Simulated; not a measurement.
# InPb4N3: results and run times by method

The system is a crystal of composition InPb4N3. A run at the r²SCAN level (16 atoms, 12×12×1 k mesh) took 3.0 min, on 1 thread of an Arm Neoverse N1. Every run below took under five minutes.

Cell: 16 atoms, space group P6_3/mmc, edges of 3.611, 3.611 and 30.155 Å, angles of 90°, 90° and 120°, 21.28 Å³ per atom. Single points with forces and stress, computed with an electronic-structure code. Settings: no spin polarisation. Hardware for each run: 1 thread of an Arm Neoverse N1.

| Method | Basis | k mesh | Gap (eV) | Pressure (GPa) | Largest force (eV/Å) | Wall time |
| --- | --- | --- | --- | --- | --- | --- |
| PBE | PAW, 420 eV | 6×6×1 | none | 0.0 | 0.095 | 28 s |
| r²SCAN | PAW, 500 eV | 12×12×1 | none | −2.1 | 0.239 | 3.0 min |

No cost ratio is given, since the runs differ in settings.

The r²SCAN run was launched with `dft run input.yaml --threads 1 --pin off --max-ram 2560MiB --backend cpu --events-out ev --progress --plain --runs-dir out`.

Each time is the wall time of a single run on a host shared with other jobs, which makes it rough. The program was a development build of December 2026, and later builds may differ in speed. The results hold for the settings shown, and need not be converged.
